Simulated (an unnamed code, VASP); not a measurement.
# The cost of calculations on Ag3SI

The system is a crystal of composition Ag3SI. A run at the HSE06 level (5 atoms, 4×4×4 k mesh) finished in 66 s in the unnamed code, on one NVIDIA H100 GPU and 2 threads of an AMD EPYC 7R13 (Zen 3).

Cell: 5 atoms, space group Pm-3m, edges of 4.960 Å, angles of 90°, 24.41 Å³ per atom. Single points with forces and stress, computed with the unnamed code. Settings: no spin polarisation.

| Method | Basis | k mesh | Gap (eV) | Pressure (GPa) | Wall time | Hardware | Notes |
| --- | --- | --- | --- | --- | --- | --- | --- |
| PBE | PAW, 420 eV | 6×6×6 | 0.67 | 0.9 | 2.6 s | 4 threads, Arm Neoverse V1 | also bands on a path |
| r²SCAN | PAW, 500 eV | 4×4×4 | 1.16 | 0.0 | 2.6 s | 4 threads, Arm Neoverse V2 |  |
| HSE06 | PAW, 420 eV | 4×4×4 | 1.70 | 0.9 | 66 s | 1 × NVIDIA H100 + 2 threads, AMD EPYC 7R13 (Zen 3) | also bands on a path |
| PBE0 | PAW, 420 eV | 4×4×4 | 2.35 | 0.8 | 44 s | 1 × NVIDIA H100 + 2 threads, AMD EPYC 7R13 (Zen 3) | also bands on a path |

No ratio to PBE is drawn for r²SCAN, HSE06 or PBE0, since the runs differ in hardware and settings.

The cell is the same as above. Single points, run with VASP 6.6.1. Settings: no spin polarisation.

| Method | Basis | k mesh | Gap (eV) | Pressure (GPa) | Hardware | Notes |
| --- | --- | --- | --- | --- | --- | --- |
| PBE | PAW (Ag, I, S), 500 eV | 6×6×6 | 0.68 | 0.9 | 1 MPI rank, Intel Xeon Platinum 8375C (Ice Lake) | also fields on a grid |
| r²SCAN | PAW (Ag, I, S), 550 eV | 6×6×6 | 1.15 | −0.1 | 1 MPI rank, Intel Xeon Platinum 8375C (Ice Lake) | also fields on a grid |
| PBE0 | PAW (Ag, I, S), 400 eV | 4×4×4 | 2.37 | 0.4 | 4 MPI ranks, AMD EPYC 7R13 (Zen 3) |  |

Starting cell: 5 atoms, space group Pm-3m, edges of 4.993 Å, angles of 90°, 24.90 Å³ per atom. Relaxations of cell and atoms, computed with the unnamed code. Settings: a 6×6×6 k mesh; no spin polarisation. Each run used 2 threads of an AMD EPYC 7R13 (Zen 3).

| Method | Basis | Relaxed volume (Å³/atom) | Gap (eV) | Wall time |
| --- | --- | --- | --- | --- |
| LDA | PAW, 420 eV | 22.16 | 0.74 | 9.9 s |
| r²SCAN | PAW, 500 eV | 24.41 | 1.16 | 22 s |

No cost ratio is given, since the runs differ in settings.

The r²SCAN (unnamed code, relaxation) run was launched with `dft run input.yaml --threads 2 --pin off --max-ram 29491MiB --backend cpu --events-out ev --progress --plain --runs-dir out`.

Times are wall-clock times, each measured once on a shared host, where other jobs can slow it. Other jobs may have used the GPU too. The unnamed code was a development build of December 2026, and later builds may differ in speed. Gaps are read on the k mesh, which can miss the band edges. Results belong to these settings; their convergence is not shown here.
